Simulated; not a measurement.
# Timings for CH4AlGeN: HF and r²SCAN

CH4AlGeN has 8 atoms, and is taken here as neutral and with spin multiplicity 1. A run at the r²SCAN-D4/def2-SVP level (98 basis functions) took 2.7 s, on 2 threads of an Intel Xeon at 2.5 GHz (Skylake/Cascade Lake).

Neighbour distances include: Al–Ge 2.38 Å, Al–N 1.79 Å, C–N 1.25 Å, Ge–H 1.64 to 1.65 Å. Single points, computed with an electronic-structure code. Each one ran with 2 threads of an Intel Xeon at 2.5 GHz (Skylake/Cascade Lake).
- r²SCAN-D4 (def2-SVP, 98 functions; no search from other starts): 2.7 s; energy −2414.15620 hartree, HOMO–LUMO gap 2.79 eV
- HF (STO-3G, 41 functions): 0.55 s; energy −2384.12405 hartree

No cost ratio is given, since the runs differ in settings.

The r²SCAN-D4/def2-SVP run was launched with `dft run input.yaml --threads 2 --pin off --max-ram 4350MiB --events-out events.jsonl --progress --plain --runs-dir runs`.

Each time is the wall time of a single run on a host shared with other jobs, which makes it rough. The program was a development build of December 2026, and later builds may differ in speed. Unless noted, its times include a search for a lower state from other starts. The results hold for the settings shown, and need not be converged.
